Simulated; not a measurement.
# The cost of calculations on HfCo2

The system is a crystal of composition HfCo2. A relaxation of cell and atoms at the r²SCAN level (6 atoms, 10×10×10 k mesh) finished in 7.0 min, on 1 thread of an Arm Neoverse V1.

Starting cell: 6 atoms, space group Fd-3m, edges of 4.878 Å, angles of 60°, 13.68 Å³ per atom. Relaxations of cell and atoms, run with an electronic-structure code. Further output: populations. Settings: spin-polarised.
- PBE (plane waves to 420 eV with PAW; 10×10×10 mesh): 7.3 min on 1 thread of an Intel Xeon at 2.5 GHz (Skylake/Cascade Lake); relaxed volume 13.59 Å³/atom, no gap, net moment 2.45 μB
- PBEsol (plane waves to 420 eV with PAW; 6×6×6 mesh): 1.8 min on 1 thread of an Arm Neoverse V1; relaxed volume 12.93 Å³/atom, no gap, net moment 0.68 μB
- r²SCAN (plane waves to 500 eV with PAW; 10×10×10 mesh): 7.0 min on 1 thread of an Arm Neoverse V1; relaxed volume 13.63 Å³/atom, no gap, net moment 4.07 μB

No ratio to PBE is drawn for r²SCAN, since the runs differ in hardware and settings.

The r²SCAN run was launched with `dft run input.yaml --threads 1 --pin off --max-ram 2560MiB --backend cpu --events-out ev --progress --plain --runs-dir out`.

Times are wall-clock times, each measured once on a host shared with other jobs, which makes it rough. The times of the program are those of a development build of December 2026. With spin, its times can include a search for a lower state. Some runs may not have reached the lowest state. Results belong to these settings; their convergence is not shown here.
